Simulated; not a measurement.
# The cost of calculations on C2H8AlBSi

C2H8AlBSi (SMILES [AlH2][CH]=CB[SiH3]) has 13 atoms, and is taken here as neutral and with spin multiplicity 1. A run at the CCSD(T)/def2-TZVPP level (289 basis functions) finished in 50 s, on 4 threads of an AMD EPYC 9R45 (Zen 5). Every run below took under a minute.

Neighbour distances include: Al–C 1.96 Å, B–Si 2.02 Å, C–C 1.35 Å, B–C 1.54 Å. Single points, run with an electronic-structure code. Each one ran with 4 threads of an AMD EPYC 9R45 (Zen 5).

| Method | Basis | Energy (hartree) | Correlation energy (hartree) | HOMO–LUMO gap (eV) | Dipole (D) | Wall time | Notes |
| --- | --- | --- | --- | --- | --- | --- | --- |
| PBE-D4 | def2-TZVPP (289 functions) | −637.32855 | – | 2.68 | 1.22 | 2.1 s | also forces |
| r²SCAN-D4 | def2-TZVPP (289 functions) | −637.64866 | – | 3.10 | 1.21 | 2.1 s | also forces |
| PBE0-D4 | def2-TZVPP (289 functions) | −637.40198 | – | 4.76 | – | 1.4 s |  |
| ωB97M-V | def2-TZVPP (289 functions) | −637.66669 | – | 8.80 | 1.31 | 5.5 s | also forces |
| ωB97X-V | def2-TZVPP (289 functions) | −637.66029 | – | 9.16 | – | 3.6 s |  |
| B2PLYP | def2-TZVPP (289 functions) | −637.43123 | – | – | – | 2.7 s | 13 frozen orbitals |
| MP2 | def2-QZVPP (551 functions) | −636.60624 | −0.66286 | – | – | 13 s | 13 frozen orbitals |
| CCSD(T) | def2-TZVPP (289 functions) | −636.63982 | −0.71712 | – | – | 50 s | 13 frozen orbitals |

With matching settings and hardware, r²SCAN-D4/def2-TZVPP took about as long as PBE-D4/def2-TZVPP, and ωB97M-V/def2-TZVPP about 2.6 times as long. No ratio to PBE-D4/def2-TZVPP is drawn for the other higher levels, since the runs differ in settings.

The CCSD(T)/def2-TZVPP run was launched with `dft run in.yaml --threads 4 --pin off --events-out ev --progress --plain --max-ram 10444MiB`.

Each time is the wall time of a single run on a host shared with other jobs, which makes it rough. The times of the program are those of a development build of December 2026. Unless noted, its times include a search for a lower state from other starts. The results hold for the settings shown, and need not be converged.
